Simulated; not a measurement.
# What LC-ωPBE and PBE0 cost for C3H7ClMg

C3H7ClMg has 12 atoms, and is taken here with a charge of +1 and with spin multiplicity 2. A run at the PBE0/def2-TZVPD level (255 basis functions) took 8.4 s, on 2 threads of an Intel Xeon 6975P-C (Granite Rapids). Every run below took under a minute.

Neighbour distances: Mg–Cl 2.21 Å, Mg–C 2.11 Å, C–C 1.53 Å, C–H 1.10 to 1.11 Å. Single point, computed with an electronic-structure code. Settings: def2-TZVPD (255 functions); unrestricted. PBE0 took 8.4 s on 2 threads of an Intel Xeon 6975P-C (Granite Rapids). Result: energy −778.21000 hartree.

Another geometry was used too. Neighbour distances: Mg–Cl 2.20 Å, Mg–C 2.10 Å, C–C 1.53 Å, C–H 1.09 to 1.10 Å. Single point with forces, run with an electronic-structure code. Settings: aug-pcseg-2 (377 functions); unrestricted. LC-ωPBE took 39 s on 4 threads of an Arm Neoverse V2. Result: energy −778.36061 hartree.

The PBE0/def2-TZVPD run was launched with `dft run input.yaml --threads 2 --pin off --max-ram 5220MiB --events-out events.jsonl --progress --plain --runs-dir runs`.

Each time is the wall time of a single run on a host shared with other jobs, which makes it rough. The times of the program are those of a development build of December 2026. Unless noted, its times include a search for a lower state from other starts. Results belong to these settings; their convergence is not shown here.
